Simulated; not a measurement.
# C2OSn at 2 levels of theory: results, times and hardware

C2OSn has 4 atoms, and is taken here as neutral and with spin multiplicity 1. A run at the r²SCAN-D4/def2-SVP level (68 basis functions) finished in 1.9 s, on 1 thread of an Arm Neoverse V1. Every run below took under ten seconds.

Neighbour distances: Sn–O 2.17 Å, Sn–C 2.11 to 2.68 Å, C–O 1.39 to 1.64 Å, C–C 1.36 Å. Single points, computed with an electronic-structure code. Hardware for each run: 1 thread of an Arm Neoverse V1.

| Method | Basis | Energy (hartree) | Wall time | Notes |
| --- | --- | --- | --- | --- |
| r²SCAN-D4 | def2-SVP (68 functions) | −365.40046 | 1.9 s | no search from other starts; core potential |
| HF | STO-3G (42 functions) | −6111.69668 | 0.56 s |  |

No cost ratio is given, since the runs differ in settings.

The r²SCAN-D4/def2-SVP run was launched with `dft run input.yaml --threads 1 --pin off --max-ram 2610MiB --events-out events.jsonl --progress --plain --runs-dir runs`.

Times are wall-clock times, each measured once on a shared host, where other jobs can slow it. The times of the program are those of a development build of December 2026. Unless noted, its times include a search for a lower state from other starts. The results hold for the settings shown, and need not be converged.
